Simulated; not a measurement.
# How long does PBE0 take for Ga6N6H18?

Ga6N6H18 has 30 atoms, and is taken here as neutral and with spin multiplicity 3, which need not be its ground state. A run at the PBE0-D4/def2-TZVP level (582 basis functions) took 24 s, on one NVIDIA H100 GPU and 2 threads of an AMD EPYC 7R13 (Zen 3). Every run below took under a minute.

Neighbour distances: Ga–N 1.93 to 2.02 Å, Ga–H 1.58 to 1.62 Å, N–H 1.03 to 1.04 Å. Single points, computed with an electronic-structure code. Settings: def2-TZVP (582 functions); unrestricted; no search from other starts; density fitting. Each one ran with one NVIDIA H100 GPU and 2 threads of an AMD EPYC 7R13 (Zen 3).

| Method | Energy (hartree) | Wall time | Notes |
| --- | --- | --- | --- |
| PBE-D4 | −11886.62958 | 20 s | started from an earlier run |
| PBE0-D4 | −11886.87138 | 24 s |  |

No cost ratio is given, since the runs differ in settings.

The PBE0-D4 run was launched with `dft run in.yaml --threads 2 --pin off --events-out ev --progress --plain --max-ram 32768MiB --backend cuda --devices 0, --max-vram 18GiB`.

Times are wall-clock times, each measured once on a shared host, where other jobs can slow it. Other jobs may have used the GPU too. The program was a development build of December 2026, and later builds may differ in speed. The results hold for the settings shown, and need not be converged.
